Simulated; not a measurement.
How long does CCSD(T) take for C2H3OS?

C2H3OS (SMILES [CH+]=COS) has 7 atoms, and is taken here with a charge of +1 and with spin multiplicity 1. A run at the CCSD(T)/def2-TZVPP level (177 basis functions) took 3.8 min, on 2 threads of an Arm Neoverse V2. Every run below took under five minutes.

Neighbour distances include: S–O 1.62 Å, C–O 1.27 Å, C–C 1.27 Å, S–H 1.33 Å. The geometry need not be a minimum. Single points with forces, run with an electronic-structure code. Settings: def2-TZVPP (177 functions). Hardware for each run: 2 threads of an Arm Neoverse V2.

Method     Energy (hartree)  Correlation energy (hartree)  HOMO–LUMO gap (eV)  Wall time  Notes
PBE-D4     −550.67268        –                             –                   2.4 s
r²SCAN-D4  −550.89904        –                             –                   4.9 s
PBE0-D4    −550.69667        –                             1.91                3.0 s
ωB97M-V    −550.93554        –                             –                   9.5 s
CCSD(T)    −550.23114        −0.74110                      –                   3.8 min    8 frozen orbitals

At the same numerical settings on the same kind of machine, r²SCAN-D4 took about 2.0 times as long as PBE-D4, ωB97M-V about 3.9 times and CCSD(T) about 94 times.

The CCSD(T) run was launched with:
    dft run in.yaml --threads 2 --pin off --events-out ev --progress --plain --max-ram 3481MiB

Times are wall-clock times, each measured once on a host shared with other jobs, which makes it rough. The times of the program are those of a development build of December 2026. Unless noted, its times include a search for a lower state from other starts. Results belong to these settings; their convergence is not shown here.
